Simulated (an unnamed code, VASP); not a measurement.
# Timings for B18HO27: LDA, HSE06 and more

The system is a supercell of composition B18HO27 with a charge of +1 per cell. A run at the HSE06 level (46 atoms, 1×1×1 shifted k mesh) needed 17 s in the unnamed code, on 8 threads of an Intel Xeon Platinum 8488C (Sapphire Rapids), building on an earlier run.

Cell: 46 atoms, edges of 7.531, 7.531 and 8.366 Å, angles of 90°, 90° and 120°, 8.93 Å³ per atom. Single points with forces, run with the unnamed code. Settings: a 1×1×1 shifted k mesh; no spin polarisation. Hardware for each run: 8 threads of an Intel Xeon Platinum 8488C (Sapphire Rapids).
- LDA (plane waves to 420 eV with PAW (an earlier set)): 2.2 s; gap 6.43 eV, largest force 0.324 eV/Å
- r²SCAN (plane waves to 500 eV with PAW (an earlier set)): 3.9 s; gap 7.51 eV, largest force 0.490 eV/Å
- HSE06 (plane waves to 420 eV with PAW (an earlier set); started from an earlier run; also populations and analysis of states): 17 s; gap 8.63 eV, largest force 0.658 eV/Å

No ratio to LDA is drawn for r²SCAN or HSE06, since the runs differ in settings. From LDA to HSE06 the gap goes from 6.43 to 8.63 eV.

Cell: 46 atoms, edges of 7.531, 7.531 and 8.366 Å, angles of 90°, 90° and 120°, 8.93 Å³ per atom. Its atoms' positions may differ from those above. Single point with forces, stress and fields on a grid, computed with VASP 6.6.1. Settings: plane waves to 580 eV with PAW (B, H, O); a 1×1×1 k mesh; no spin polarisation; r²SCANh (PRECFOCK = Fast). Result: largest force 0.298 eV/Å.

The HSE06 run was launched with `dft run input.yaml --threads 8 --pin off --max-ram 19783MiB --backend cpu --events-out ev --progress --plain --runs-dir out`.

Each time is the wall time of a single run on a shared host, where other jobs can slow it. The times of the unnamed code are those of a development build of December 2026. Gaps lie between the cell's highest filled and lowest empty level on the k mesh. The 1×1×1 mesh is coarse, and a denser one would cost more. The results hold for the settings shown, and need not be converged.
